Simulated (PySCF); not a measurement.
# Timings for C3H2BrF3O: KT2 and PBE0

C3H2BrF3O (SMILES FC(F)(F)OC=CBr) has 10 atoms, and is taken here as neutral and with spin multiplicity 1. An NMR calculation at the PBE0/pcSseg-1 level (170 basis functions) took 22 s in PySCF, on 1 thread of an Arm Neoverse V1. Every run below took under a minute.

Neighbour distances include: C–Br 1.87 Å, C–F 1.32 to 1.34 Å, C–O 1.33 to 1.39 Å, C–C 1.32 Å. NMR calculations, run with PySCF 2.14.0 (with in-house routines). Settings: density fitting. Each run used 1 thread of an Arm Neoverse V1.

| Method | Basis | Mean C shielding (ppm) | Mean H shielding (ppm) | HOMO–LUMO gap (eV) | Wall time | Notes |
| --- | --- | --- | --- | --- | --- | --- |
| KT2 | def2-SVP (140 functions) | 76.7 | 25.41 | 4.96 | 11 s | continuum solvent, dimethylsulfoxide |
| PBE0 | pcSseg-1 (170 functions) | 55.9 | 25.21 | 6.98 | 22 s |  |

No cost ratio is given, since the runs differ in settings.

Each time is the wall time of a single run on a host shared with other jobs, which makes it rough. The results hold for the settings shown, and need not be converged.
